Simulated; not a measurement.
# CH4BClO2: results and run times by method

CH4BClO2 has 9 atoms, and is taken here as neutral and with spin multiplicity 1. A run at the CCSD(T)/def2-TZVPP level (222 basis functions) finished in 3.3 min, on 2 threads of an Arm Neoverse V1.

Neighbour distances include: B–Cl 1.90 Å, C–O 1.30 Å, B–C 1.59 Å, O–H 0.97 Å. Single points, run with an electronic-structure code. Each run used 2 threads of an Arm Neoverse V1.

| Method | Basis | Energy (hartree) | Correlation energy (hartree) | HOMO–LUMO gap (eV) | Dipole (D) | Wall time | Notes |
| --- | --- | --- | --- | --- | --- | --- | --- |
| LDA | def2-TZVPP (222 functions) | −672.91052 | – | 2.87 | – | 1.9 s |  |
| BLYP-D4 | def2-TZVPP (222 functions) | −676.07244 | – | 3.03 | – | 3.3 s |  |
| B97M-V | def2-TZVPP (222 functions) | −675.96030 | – | 3.72 | – | 15 s |  |
| r²SCAN-D4 | def2-TZVPP (222 functions) | −675.97486 | – | 3.56 | 7.62 | 8.5 s | also forces |
| HSE06-D4 | def2-TZVPP (222 functions) | −675.70892 | – | 4.61 | – | 4.8 s |  |
| LC-ωPBE | def2-TZVPP (222 functions) | −675.85368 | – | 10.50 | – | 3.9 s |  |
| PBE0-D4 | def2-TZVPP (222 functions) | −675.72751 | – | 5.40 | – | 4.5 s |  |
| B2PLYP | def2-TZVPP (222 functions) | −675.82537 | – | – | – | 8.0 s | 9 frozen orbitals |
| MP2 | def2-QZVPP (418 functions) | −675.23826 | −1.00856 | – | – | 33 s | 9 frozen orbitals |
| RPA@PBE | def2-TZVPP (222 functions) | −675.63769 | −1.49637 | – | – | 8.0 s | 9 frozen orbitals |
| CCSD(T) | def2-TZVPP (222 functions) | −675.21490 | −1.00803 | – | – | 3.3 min | 9 frozen orbitals |

At the same numerical settings on the same kind of machine, B2PLYP/def2-TZVPP took about 4.2 times as long as LDA/def2-TZVPP, RPA@PBE/def2-TZVPP about 4.2 times and CCSD(T)/def2-TZVPP about 100 times. No ratio to LDA/def2-TZVPP is drawn for r²SCAN-D4/def2-TZVPP or MP2/def2-QZVPP, since the runs differ in settings.

The CCSD(T)/def2-TZVPP run was launched with `dft run in.yaml --threads 2 --pin off --events-out ev --progress --plain --max-ram 4352MiB`.

Times are wall-clock times, each measured once on a host shared with other jobs, which makes it rough. The program was a development build of December 2026, and later builds may differ in speed. Unless noted, its times include a search for a lower state from other starts. The results hold for the settings shown, and need not be converged.
